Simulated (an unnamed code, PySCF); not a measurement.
# What r²SCAN and CCSD(T) cost for C5H8N2Si

C5H8N2Si (SMILES [SiH3]Cc1ncccn1) has 16 atoms, and is taken here as neutral and with spin multiplicity 1. A run at the CCSD(T)/def2-SVP level (156 basis functions) finished in 47 s in the unnamed code, on 4 threads of an Arm Neoverse V1.

Neighbour distances include: Si–C 1.90 Å, C–N 1.33 to 1.34 Å, C–C 1.40 to 1.50 Å, Si–H 1.49 Å. Single points, computed with the unnamed code. Each run used 4 threads of an Arm Neoverse V1.

| Method | Basis | Energy (hartree) | Correlation energy (hartree) | Wall time | Notes |
| --- | --- | --- | --- | --- | --- |
| MP2 | def2-TZVPP (371 functions) | −593.26084 | −1.31072 | 15 s | 12 frozen orbitals |
| CCSD(T) | def2-SVP (156 functions) | −592.68798 | −1.17749 | 47 s | 12 frozen orbitals |

No cost ratio is given, since the runs differ in settings.

Another geometry was used too. Neighbour distances include: Si–C 1.91 Å, C–N 1.32 to 1.33 Å, C–C 1.39 to 1.48 Å, Si–H 1.46 to 1.47 Å. NMR calculation, run with PySCF 2.14.0 (with in-house routines). Settings: pcSseg-1 (183 functions); density fitting; PBE0. Result: mean C shielding 56.5 ppm, mean H shielding 26.34 ppm, HOMO–LUMO gap 6.06 eV.

Another geometry was used too. Neighbour distances include: Si–C 1.91 Å, C–N 1.32 to 1.33 Å, C–C 1.39 to 1.48 Å, Si–H 1.46 Å. Single point, run with the unnamed code. Settings: def2-SVP (156 functions); no search from other starts. r²SCAN-D4 took 2.4 s on 4 threads of an Arm Neoverse V1. Result: energy −593.81920 hartree.

The CCSD(T)/def2-SVP run was launched with `dft run input.yaml --threads 4 --pin off --max-ram 7830MiB --events-out events.jsonl --progress --plain --runs-dir runs`.

Times are wall-clock times, each measured once on a shared host, where other jobs can slow it. The unnamed code was a development build of December 2026, and later builds may differ in speed. Unless noted, its times include a search for a lower state from other starts. The results hold for the settings shown, and need not be converged.
